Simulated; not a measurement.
# CH2AlGaSi: results and run times by method

CH2AlGaSi has 6 atoms, and is taken here as neutral and with spin multiplicity 1. A run at the CCSD(T)/def2-TZVP level (165 basis functions) finished in 33 s, on 2 threads of an Arm Neoverse V1. Every run below took under a minute.

Neighbour distances: Ga–C 2.02 Å, Si–C 1.70 Å, Al–C 1.92 Å, Al–H 1.59 to 1.60 Å. Single points, run with an electronic-structure code. Each run used 2 threads of an Arm Neoverse V1.
- PBE0 (def2-TZVPD, 195 functions; also forces): 7.5 s; energy −2495.51401 hartree, HOMO–LUMO gap 4.09 eV, dipole 1.04 D
- CCSD(T) (def2-TZVP, 165 functions; 20 frozen orbitals): 33 s; energy −2493.68859 hartree, correlation energy −0.58247 hartree

No ratio is drawn from the two times, since the runs differ in settings.

The CCSD(T)/def2-TZVP run was launched with `dft run input.yaml --threads 2 --pin off --max-ram 4350MiB --events-out events.jsonl --progress --plain --runs-dir runs`.

Times are wall-clock times, each measured once on a shared host, where other jobs can slow it. The program was a development build of December 2026, and later builds may differ in speed. Unless noted, its times include a search for a lower state from other starts. The results hold for the settings shown, and need not be converged.
